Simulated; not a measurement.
# How long does CCSD(T) take for C5H7N?

C5H7N (SMILES C=CCC#CN) has 13 atoms, and is taken here as neutral and with spin multiplicity 1. A run at the CCSD(T)/def2-SVP level (119 basis functions) needed 25 s, on 2 threads of an Intel Xeon at 2.7 GHz. Every run below took under a minute.

Neighbour distances: C–N 1.35 Å, C–C 1.22 to 1.51 Å, N–H 1.02 Å, C–H 1.09 to 1.11 Å. Single points, run with an electronic-structure code. Hardware for each run: 2 threads of an Intel Xeon at 2.7 GHz.

| Method | Basis | Energy (hartree) | Correlation energy (hartree) | Wall time | Notes |
| --- | --- | --- | --- | --- | --- |
| MP2 | def2-TZVPP (284 functions) | −248.86894 | −1.00470 | 22 s | 6 frozen orbitals |
| CCSD(T) | def2-SVP (119 functions) | −248.49433 | −0.90709 | 25 s | 6 frozen orbitals |

No cost ratio is given, since the runs differ in settings.

Another geometry was used too. Neighbour distances: C–N 1.35 Å, C–C 1.20 to 1.50 Å, N–H 1.01 Å, C–H 1.08 to 1.10 Å. Single point, run with an electronic-structure code. Settings: def2-SVP (119 functions); no search from other starts. r²SCAN-D4 took 2.8 s on 2 threads of an Intel Xeon at 2.7 GHz. Result: energy −249.05628 hartree, HOMO–LUMO gap 4.87 eV.

The CCSD(T)/def2-SVP run was launched with `dft run input.yaml --threads 2 --pin off --max-ram 5220MiB --events-out events.jsonl --progress --plain --runs-dir runs`.

Each time is the wall time of a single run on a shared host, where other jobs can slow it. The times of the program are those of a development build of December 2026. Unless noted, its times include a search for a lower state from other starts. The results hold for the settings shown, and need not be converged.
